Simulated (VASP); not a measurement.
The cost of calculations on VWO4

The system is a crystal of composition VWO4. A run at the r²SCAN+U level (12 atoms, 5×5×5 k mesh) finished in 12 min in VASP, with 4 MPI ranks on an Intel Xeon Platinum 8375C (Ice Lake).

Cell: 12 atoms, space group P2/c, edges of 4.853, 5.785 and 5.020 Å, angles of 90°, 91.2° and 90°, 11.74 Å³ per atom. Single point with forces and stress, computed with VASP 6.6.1. Settings: plane waves to 660 eV with PAW (O, V_sv, W_sv); a 5×5×5 k mesh; no spin polarisation. r²SCAN+U (U = 1.32 eV on V) took 12 min with 4 MPI ranks on an Intel Xeon Platinum 8375C (Ice Lake). Result: no gap, pressure −4.6 GPa, largest force 3.145 eV/Å.

The forces show that the atoms are well away from equilibrium. The time of r²SCAN+U includes a first step with PBE, which took 4.3 min.

Another cell: 12 atoms, space group P2/c, edges of 4.802, 5.727 and 4.965 Å, angles of 90°, 91.1° and 90°, 11.38 Å³ per atom. Single point with forces, stress, populations and fields on a grid, run with VASP 6.6.1. Settings: plane waves to 520 eV with PAW (O, V_sv, W_sv); a 4×3×4 shifted k mesh; spin-polarised. PBE+U (U = 1.42 eV on W) took 4.1 min with 1 MPI rank on an AMD EPYC (Zen 5). Result: gap 0.35 eV, pressure 9.6 GPa, largest force 2.947 eV/Å.

The forces show that the atoms are well away from equilibrium.

Each step of the r²SCAN+U run was launched with:
    mpirun -np 4 vasp_std > vasp.out

Times are wall-clock times, each measured once on a host shared with other jobs, which makes it rough. Gaps are read on the k mesh, which can miss the band edges. The results hold for the settings shown, and need not be converged.
